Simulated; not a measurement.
# HfO2: results and run times by method

The system is a crystal of composition HfO2. A run at the HSE06 level (12 atoms, 4×4×4 k mesh) finished in 3.5 min, on one NVIDIA H100 GPU and 2 threads of an AMD EPYC 7R13 (Zen 3). Every run below took under five minutes.

Cell: 12 atoms, space group Pca2_1, edges of 5.247, 5.030 and 5.059 Å, angles of 90°, 11.13 Å³ per atom. Single points with forces, stress and bands on a path, computed with an electronic-structure code. Settings: no spin polarisation. Each run used one NVIDIA H100 GPU and 2 threads of an AMD EPYC 7R13 (Zen 3).
- PBE (plane waves to 420 eV with PAW; 6×6×6 mesh): 20 s; gap 4.44 eV, pressure 5.8 GPa, largest force 0.064 eV/Å
- r²SCAN (plane waves to 500 eV with PAW; 6×6×6 mesh): 39 s; gap 4.96 eV, pressure 0.0 GPa, largest force 0.002 eV/Å
- HSE06 (plane waves to 420 eV with PAW; 4×4×4 mesh): 3.5 min; gap 6.13 eV, pressure −0.1 GPa, largest force 0.057 eV/Å
- PBE0 (plane waves to 420 eV with PAW; 4×4×4 mesh): 3.3 min; gap 6.90 eV, pressure 0.0 GPa, largest force 0.054 eV/Å

No ratio to PBE is drawn for r²SCAN, HSE06 or PBE0, since the runs differ in settings.

Starting cell: 12 atoms, space group Pca2_1, edges of 5.219, 5.005 and 5.033 Å, angles of 90°, 10.96 Å³ per atom. Relaxations of cell and atoms, computed with an electronic-structure code. Settings: a 6×6×6 k mesh; no spin polarisation.
- PBEsol (plane waves to 420 eV with PAW (an earlier set); also fields on a grid): 74 s on 8 threads of an AMD EPYC 9R14 (Zen 4); relaxed volume 11.02 Å³/atom, gap 4.36 eV
- r²SCAN (plane waves to 500 eV with PAW (an earlier set)): 2.1 min on 8 threads of an AMD EPYC 7R43 (Zen 3); relaxed volume 11.13 Å³/atom, gap 4.96 eV

No ratio is drawn from the two times, since the runs differ in hardware and settings.

The r²SCAN (relaxation) run was launched with `dft run input.yaml --threads 8 --pin off --max-ram 20480MiB --backend cpu --events-out ev --progress --plain --runs-dir out`.

Times are wall-clock times, each measured once on a shared host, where other jobs can slow it. Other jobs may have used the GPU too. The program was a development build of December 2026, and later builds may differ in speed. Gaps are read on the k mesh, which can miss the band edges. The results hold for the settings shown, and need not be converged.
